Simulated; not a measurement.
# Si2N2H7 at 2 levels of theory: results, times and hardware

Si2N2H7 (SMILES [NH2+]1[SiH-][NH2+][SiH2]1) has 11 atoms, and is taken here with a charge of +1 and with spin multiplicity 1. A run at the r²SCAN-D4/def2-SVP level (99 basis functions) finished in 1.6 s, on 2 threads of an Intel Xeon Platinum 8259CL (Cascade Lake). Every run below took under ten seconds.

Neighbour distances: Si–N 1.79 to 2.13 Å, Si–H 1.45 to 1.48 Å, N–H 1.01 to 1.02 Å. Single points, computed with an electronic-structure code. Each run used 2 threads of an Intel Xeon Platinum 8259CL (Cascade Lake).

| Method | Basis | Energy (hartree) | HOMO–LUMO gap (eV) | Wall time | Notes |
| --- | --- | --- | --- | --- | --- |
| r²SCAN-D4 | def2-SVP (99 functions) | −692.10508 | 3.78 | 1.6 s | no search from other starts |
| HF | STO-3G (35 functions) | −682.69671 | – | 0.22 s |  |

No ratio is drawn from the two times, since the runs differ in settings.

The r²SCAN-D4/def2-SVP run was launched with `dft run input.yaml --threads 2 --pin off --max-ram 4350MiB --events-out events.jsonl --progress --plain --runs-dir runs`.

Each time is the wall time of a single run on a host shared with other jobs, which makes it rough. The times of the program are those of a development build of December 2026. Unless noted, its times include a search for a lower state from other starts. Results belong to these settings; their convergence is not shown here.
